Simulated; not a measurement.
# How long does r²SCAN take for CH10N2SSi2?

CH10N2SSi2 (SMILES CS[SiH2][SiH](N)N) has 16 atoms, and is taken here as neutral and with spin multiplicity 1. A run at the r²SCAN-D4/def2-SVP level (146 basis functions) finished in 2.4 s, on 4 threads of an Arm Neoverse V1. Every run below took under ten seconds.

Neighbour distances include: Si–S 2.16 Å, Si–Si 2.32 Å, C–S 1.82 Å, Si–N 1.73 Å. Single points, run with an electronic-structure code. Each run used 4 threads of an Arm Neoverse V1.

| Method | Basis | Energy (hartree) | Wall time | Notes |
| --- | --- | --- | --- | --- |
| r²SCAN-D4 | def2-SVP (146 functions) | −1130.28680 | 2.4 s | no search from other starts |
| HF | STO-3G (52 functions) | −1115.15184 | 0.20 s |  |

No ratio is drawn from the two times, since the runs differ in settings.

The r²SCAN-D4/def2-SVP run was launched with `dft run input.yaml --threads 4 --pin off --max-ram 7830MiB --events-out events.jsonl --progress --plain --runs-dir runs`.

Each time is the wall time of a single run on a shared host, where other jobs can slow it. The times of the program are those of a development build of December 2026. Unless noted, its times include a search for a lower state from other starts. Results belong to these settings; their convergence is not shown here.
